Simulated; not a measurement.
# B2NH7: results and run times by method

B2NH7 has 10 atoms, and is taken here as neutral and with spin multiplicity 3, which need not be its ground state. A run at the PBE0-D4/def2-TZVP level (135 basis functions) finished in 7.5 s, on 4 threads of an Arm Neoverse V1.

Neighbour distances: B–N 1.56 Å, B–B 1.90 Å, N–H 1.02 Å, B–H 1.20 to 1.35 Å. Single points, run with an electronic-structure code. Settings: def2-TZVP (135 functions); unrestricted; no search from other starts. Each one ran with 4 threads of an Arm Neoverse V1.

| Method | Energy (hartree) | Wall time | Notes |
| --- | --- | --- | --- |
| PBE-D4 | −108.29653 | 3.3 s | started from an earlier run |
| r²SCAN-D4 | −108.37769 | 7.0 s | started from an earlier run |
| PBE0-D4 | −108.29929 | 7.5 s |  |

No ratio to PBE-D4 is drawn for r²SCAN-D4 or PBE0-D4, because of different settings or a start from an earlier run.

The PBE0-D4 run was launched with `dft run in.yaml --threads 4 --pin off --events-out ev --progress --plain --max-ram 3916MiB`.

Times are wall-clock times, each measured once on a shared host, where other jobs can slow it. The program was a development build of December 2026, and later builds may differ in speed. The results hold for the settings shown, and need not be converged.
